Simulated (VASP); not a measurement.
# Timings for WBPS2: PBEsol, HSE06 and more

The system is an interface cell of composition WBPS2. A run at the HSE06 level (5 atoms, 6×6×1 k mesh) needed 14 min in VASP, with 1 MPI rank on an Intel Xeon.

Cell: 5 atoms, edges of 3.186, 3.186 and 21.340 Å, angles of 90°, 90° and 120°. Single points with forces and stress, computed with VASP 6.6.1. Settings: no spin polarisation. Each one ran with 1 MPI rank on an Intel Xeon.

| Method | Basis | k mesh | Gap (eV) | Largest force (eV/Å) | Wall time | Notes |
| --- | --- | --- | --- | --- | --- | --- |
| PBEsol | PAW (B, P, S, W_sv), 420 eV | 12×12×1 | 0.83 | 0.080 | 2.1 min | also fields on a grid |
| r²SCAN+rVV10 | PAW (B, P, S, W_sv), 460 eV | 12×12×1 | 1.05 | 0.033 | 5.6 min |  |
| HSE06 | PAW (B, P, S, W_sv), 420 eV | 6×6×1 | 1.30 | 0.321 | 14 min |  |

No ratio to PBEsol is drawn for r²SCAN+rVV10 or HSE06, since the runs differ in settings. The times of r²SCAN+rVV10 and HSE06 include a first step with PBE, which took 57 s and 48 s.

Each step of the HSE06 run was launched with `mpirun -np 1 vasp_std > vasp.out`.

Times are wall-clock times, each measured once on a shared host, where other jobs can slow it. Gaps lie between the cell's highest filled and lowest empty level on the k mesh. Results belong to these settings; their convergence is not shown here.
